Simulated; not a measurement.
# C6H16Si: results and run times by method

C6H16Si has 23 atoms, and is taken here as neutral and with spin multiplicity 3, which need not be its ground state. A run at the PBE0-D4/def2-TZVP level (319 basis functions) took 4.1 min, on 4 threads of an Intel Xeon at 2.5 GHz. Every run below took under five minutes.

Neighbour distances: Si–C 1.89 to 1.90 Å, C–C 1.54 Å, C–H 1.10 to 1.11 Å. Single points, run with an electronic-structure code. Settings: def2-TZVP (319 functions); unrestricted; no search from other starts. Each run used 4 threads of an Intel Xeon at 2.5 GHz.
- PBE-D4 (started from an earlier run): 90 s; energy −527.16673 hartree
- r²SCAN-D4 (started from an earlier run): 2.2 min; energy −527.46161 hartree
- PBE0-D4: 4.1 min; energy −527.22214 hartree

No ratio to PBE-D4 is drawn for r²SCAN-D4 or PBE0-D4, because of different settings or a start from an earlier run.

The PBE0-D4 run was launched with `dft run in.yaml --threads 4 --pin off --events-out ev --progress --plain --max-ram 4787MiB`.

Times are wall-clock times, each measured once on a shared host, where other jobs can slow it. The times of the program are those of a development build of December 2026. Results belong to these settings; their convergence is not shown here.
